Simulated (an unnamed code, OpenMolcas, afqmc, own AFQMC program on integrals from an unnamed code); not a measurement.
# The cost of calculations on H2O

H2O has 3 atoms, and is taken here with a charge of +1 and with spin multiplicity 4, which need not be its ground state. A run at the CCSD(T)/def2-QZVPP level (117 basis functions) finished in 2.2 s in the unnamed code, on 4 threads of an Arm Neoverse V2.

Neighbour distances: O–H 1.00 Å. The geometry need not be a minimum. Single points, computed with the unnamed code.

| Method | Basis | Energy (hartree) | Correlation energy (hartree) | Wall time | Hardware | Notes |
| --- | --- | --- | --- | --- | --- | --- |
| PBE | cc-pVDZ (24 functions) | −75.43829 | – | 0.27 s | 1 thread, Arm Neoverse V2 | unrestricted |
| r²SCAN | cc-pVDZ (24 functions) | −75.48634 | – | 0.63 s | 1 thread, Arm Neoverse V2 | unrestricted |
| HF | cc-pVDZ (24 functions) | −75.20942 | – | 0.56 s | 1 thread, Arm Neoverse V2 | unrestricted |
| B3LYP | cc-pVDZ (24 functions) | −75.51982 | – | 0.30 s | 1 thread, Arm Neoverse V2 | unrestricted |
| PBE0 | cc-pVDZ (24 functions) | −75.44401 | – | 0.27 s | 1 thread, Arm Neoverse V2 | unrestricted |
| ωB97M-V | cc-pVDZ (24 functions) | −75.48849 | – | 0.99 s | 1 thread, Arm Neoverse V2 | unrestricted |
| B2PLYP | cc-pVDZ (24 functions) | −75.45621 | – | 0.33 s | 1 thread, Arm Neoverse V2 | 1 frozen orbital; unrestricted |
| MP2 | cc-pVDZ (24 functions) | −75.33122 | −0.12769 | 0.18 s | 1 thread, Arm Neoverse V2 | 1 frozen orbital; restricted open-shell; also forces |
| RPA@PBE | cc-pVDZ (24 functions) | −75.44493 | −0.24149 | 0.33 s | 1 thread, Arm Neoverse V2 | 1 frozen orbital; unrestricted |
| CCSD(T) | cc-pVDZ (24 functions) | −75.35434 | −0.14493 | 0.33 s | 1 thread, Arm Neoverse V2 | 1 frozen orbital; unrestricted |
| CCSD(T) | def2-QZVPP (117 functions) | −75.44138 | −0.19587 | 2.2 s | 4 threads, Arm Neoverse V2 | 1 frozen orbital; unrestricted |
| CCSDT | cc-pVDZ (24 functions) | −75.35496 | −0.15143 | 4.4 s | 1 thread, Arm Neoverse V2 | 1 frozen orbital; restricted open-shell; also forces |
| CCSDT(Q) | cc-pVDZ (24 functions) | −75.35511 | −0.14569 | 2.2 s | 1 thread, Arm Neoverse V2 | 1 frozen orbital; unrestricted |
| full CI | 6-31G (13 functions) | −75.25260 | – | 8.0 s | 1 × NVIDIA H100 + 1 thread, AMD EPYC 7R13 (Zen 3) | 1 frozen orbital; restricted open-shell |
| full CI | cc-pVDZ (24 functions) | −75.35506 | – | 18 s | 1 thread, Arm Neoverse V2 | 1 frozen orbital; restricted open-shell |

No ratio to PBE/cc-pVDZ is drawn for the higher levels, because of different hardware or settings or searches for a lower state. CCSDT(Q)/cc-pVDZ lies 0.77 millihartree below CCSD(T)/cc-pVDZ.

The geometry is the same as above. Single point, run with afqmc (an in-house AFQMC program). Settings: cc-pVDZ (24 functions); unrestricted; 7 correlated electrons; integrals made beforehand; AFQMC/HF (phaseless, with the HF trial state; statistical error 0.96 millihartree) on 1 thread of an Arm Neoverse V1. Result: energy −75.35187 hartree.

Neighbour distances: O–H 1.00 Å. Single points, computed with OpenMolcas 26.06. Settings: 6-31G (13 functions). Each one ran with 1 thread of an Intel Xeon Platinum 8488C (Sapphire Rapids).

| Method | Energy (hartree) | Notes |
| --- | --- | --- |
| PBE | −75.43295 | unrestricted |
| r²SCAN | −75.47860 | unrestricted |
| HF | −75.19314 | unrestricted |
| B3LYP | −75.51446 | unrestricted |
| CCSD(T) | −75.27192 | 1 frozen orbital; restricted open-shell |

The CCSD(T)/def2-QZVPP run was launched with `dft run in.yaml --threads 4 --pin off --events-out ev --progress --plain --max-ram 9574MiB`.

Each time is the wall time of a single run on a shared host, where other jobs can slow it. Other jobs may have used the GPU too. The times of the unnamed code are those of a development build of December 2026. Unless noted, its times include a search for a lower state from other starts. The results hold for the settings shown, and need not be converged.
